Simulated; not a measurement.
# InSiAsH5: results and run times by method

InSiAsH5 (SMILES [SiH3][AsH][InH]) has 8 atoms, and is taken here as neutral and with spin multiplicity 2. A run at the CCSD(T)/def2-SVP level (101 basis functions) took 38 s, on 2 threads of an Arm Neoverse V2. Every run below took under a minute.

Neighbour distances include: In–As 2.71 Å, Si–As 2.38 Å, In–H 1.81 Å, As–H 1.55 Å. Single points, run with an electronic-structure code. Settings: unrestricted; core potential. Hardware for each run: 2 threads of an Arm Neoverse V2.

| Method | Basis | Energy (hartree) | Correlation energy (hartree) | Dipole (D) | Wall time | Notes |
| --- | --- | --- | --- | --- | --- | --- |
| PBE0 | def2-TZVPD (198 functions) | −2718.10602 | – | 0.94 | 18 s | also forces |
| MP2 | def2-TZVPP (210 functions) | −2715.92885 | −0.66878 | – | 11 s | 18 frozen orbitals |
| CCSD(T) | def2-SVP (101 functions) | −2715.34007 | −0.46873 | – | 38 s | 18 frozen orbitals |

No ratio to PBE0/def2-TZVPD is drawn for MP2/def2-TZVPP or CCSD(T)/def2-SVP, since the runs differ in settings.

Another geometry was used too. Neighbour distances include: In–As 2.98 Å, Si–As 2.31 Å, In–H 2.12 Å, As–H 1.52 Å. Single point, computed with an electronic-structure code. Settings: def2-SVP (101 functions); unrestricted; no search from other starts; core potential. r²SCAN-D4 took 4.8 s on 2 threads of an Arm Neoverse V2. Result: energy −2718.14005 hartree.

The CCSD(T)/def2-SVP run was launched with `dft run input.yaml --threads 2 --pin off --max-ram 4350MiB --events-out events.jsonl --progress --plain --runs-dir runs`.

Times are wall-clock times, each measured once on a host shared with other jobs, which makes it rough. The times of the program are those of a development build of December 2026. Unless noted, its times include a search for a lower state from other starts. The results hold for the settings shown, and need not be converged.
